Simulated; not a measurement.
# Timings for CH8AlBOSi: PBE, CCSD(T) and more

CH8AlBOSi (SMILES BCO[SiH2][AlH2]) has 13 atoms, and is taken here as neutral and with spin multiplicity 1. A run at the CCSD(T)/def2-TZVPP level (289 basis functions) finished in 3.8 min, on 4 threads of an Arm Neoverse V1. Every run below took under five minutes.

Neighbour distances include: Al–Si 2.47 Å, Si–O 1.65 Å, C–O 1.41 Å, B–C 1.55 Å. Single points, computed with an electronic-structure code. Hardware for each run: 4 threads of an Arm Neoverse V1.

| Method | Basis | Energy (hartree) | Correlation energy (hartree) | HOMO–LUMO gap (eV) | Dipole (D) | Wall time | Notes |
| --- | --- | --- | --- | --- | --- | --- | --- |
| PBE-D4 | def2-TZVPP (289 functions) | −674.48116 | – | 2.97 | 0.84 | 3.3 s | also forces |
| r²SCAN-D4 | def2-TZVPP (289 functions) | −674.81679 | – | 3.47 | 0.88 | 6.5 s | also forces |
| PBE0-D4 | def2-TZVPP (289 functions) | −674.55175 | – | 4.92 | – | 4.1 s |  |
| ωB97M-V | def2-TZVPP (289 functions) | −674.84176 | – | 8.60 | 0.95 | 16 s | also forces |
| ωB97X-V | def2-TZVPP (289 functions) | −674.82938 | – | 9.08 | – | 11 s |  |
| B2PLYP | def2-TZVPP (289 functions) | −674.59764 | – | – | – | 7.5 s | 13 frozen orbitals |
| MP2 | def2-QZVPP (551 functions) | −673.76351 | −0.76022 | – | – | 33 s | 13 frozen orbitals |
| CCSD(T) | def2-TZVPP (289 functions) | −673.77916 | −0.79902 | – | – | 3.8 min | 13 frozen orbitals |

At the same numerical settings on the same kind of machine, r²SCAN-D4/def2-TZVPP took about 2.0 times as long as PBE-D4/def2-TZVPP, and ωB97M-V/def2-TZVPP about 4.8 times. No ratio to PBE-D4/def2-TZVPP is drawn for the other higher levels, since the runs differ in settings.

The CCSD(T)/def2-TZVPP run was launched with `dft run in.yaml --threads 4 --pin off --events-out ev --progress --plain --max-ram 10444MiB`.

Times are wall-clock times, each measured once on a host shared with other jobs, which makes it rough. The times of the program are those of a development build of December 2026. Unless noted, its times include a search for a lower state from other starts. Results belong to these settings; their convergence is not shown here.
